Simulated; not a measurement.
C2H6AlB at 11 levels of theory: results, times and hardware

C2H6AlB (SMILES C[B]1[CH2][AlH]1) has 10 atoms, and is taken here as neutral and with spin multiplicity 1. A run at the CCSD(T)/def2-TZVPP level (219 basis functions) finished in 74 s, on 2 threads of an Arm Neoverse V1. Every run below took under five minutes.

Neighbour distances include: Al–C 2.11 Å, Al–B 1.97 Å, B–C 1.47 to 1.56 Å, Al–H 1.59 Å. Single points, computed with an electronic-structure code. Each one ran with 2 threads of an Arm Neoverse V1.

Method     Basis                       Energy (hartree)  Correlation energy (hartree)  HOMO–LUMO gap (eV)  Dipole (D)  Wall time  Notes
BLYP-D4    def2-TZVPP (219 functions)  −347.04577        –                             3.62                –           2.9 s
revPBE-D4  def2-TZVPP (219 functions)  −347.02736        –                             3.62                –           2.7 s
B97M-V     def2-TZVPP (219 functions)  −347.05010        –                             4.00                –           12 s
r²SCAN-D4  def2-TZVPP (219 functions)  −346.99438        –                             3.98                0.95        6.5 s      also forces
BHLYP-D4   def2-TZVPP (219 functions)  −347.02679        –                             7.04                –           3.8 s
HSE06-D4   def2-TZVPP (219 functions)  −346.82874        –                             4.56                –           3.9 s
PBE0-D4    def2-TZVPP (219 functions)  −346.84209        –                             5.32                –           3.3 s
B2PLYP     def2-TZVPP (219 functions)  −346.86416        –                             –                   –           7.0 s      8 frozen orbitals
MP2        def2-QZVPP (421 functions)  −346.37791        −0.56501                      –                   –           28 s       8 frozen orbitals
RPA@PBE    def2-TZVPP (219 functions)  −346.69159        −0.93073                      –                   –           7.5 s      8 frozen orbitals
CCSD(T)    def2-TZVPP (219 functions)  −346.39939        −0.59820                      –                   –           74 s       8 frozen orbitals

At the same numerical settings on the same kind of machine, B2PLYP/def2-TZVPP took about 2.4 times as long as BLYP-D4/def2-TZVPP, RPA@PBE/def2-TZVPP about 2.6 times and CCSD(T)/def2-TZVPP about 25 times. No ratio to BLYP-D4/def2-TZVPP is drawn for r²SCAN-D4/def2-TZVPP or MP2/def2-QZVPP, since the runs differ in settings.

The CCSD(T)/def2-TZVPP run was launched with:
    dft run in.yaml --threads 2 --pin off --events-out ev --progress --plain --max-ram 4352MiB

Times are wall-clock times, each measured once on a shared host, where other jobs can slow it. The program was a development build of December 2026, and later builds may differ in speed. Unless noted, its times include a search for a lower state from other starts. The results hold for the settings shown, and need not be converged.
